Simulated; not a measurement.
# CPSSi at 2 levels of theory: results, times and hardware

CPSSi (SMILES [Si]=C1[P]S1) has 4 atoms, and is taken here as neutral and with spin multiplicity 2. A run at the r²SCAN-D4/def2-SVP level (68 basis functions) finished in 5.1 s, on 1 thread of an Arm Neoverse V1.

Neighbour distances: P–S 2.11 Å, C–S 1.83 Å, C–P 1.73 Å, Si–C 1.78 Å. Single points, computed with an electronic-structure code. Settings: unrestricted. Hardware for each run: 1 thread of an Arm Neoverse V1.
- r²SCAN-D4 (def2-SVP, 68 functions; no search from other starts): 5.1 s; energy −1066.58429 hartree
- HF (STO-3G, 32 functions): 1.0 s; energy −1052.97899 hartree

No cost ratio is given, since the runs differ in settings. ⟨S²⟩ of the unrestricted determinant reaches 1.32, against 0.75 for a pure spin state.

The r²SCAN-D4/def2-SVP run was launched with `dft run input.yaml --threads 1 --pin off --max-ram 2610MiB --events-out events.jsonl --progress --plain --runs-dir runs`.

Each time is the wall time of a single run on a host shared with other jobs, which makes it rough. The program was a development build of December 2026, and later builds may differ in speed. Unless noted, its times include a search for a lower state from other starts. The results hold for the settings shown, and need not be converged.
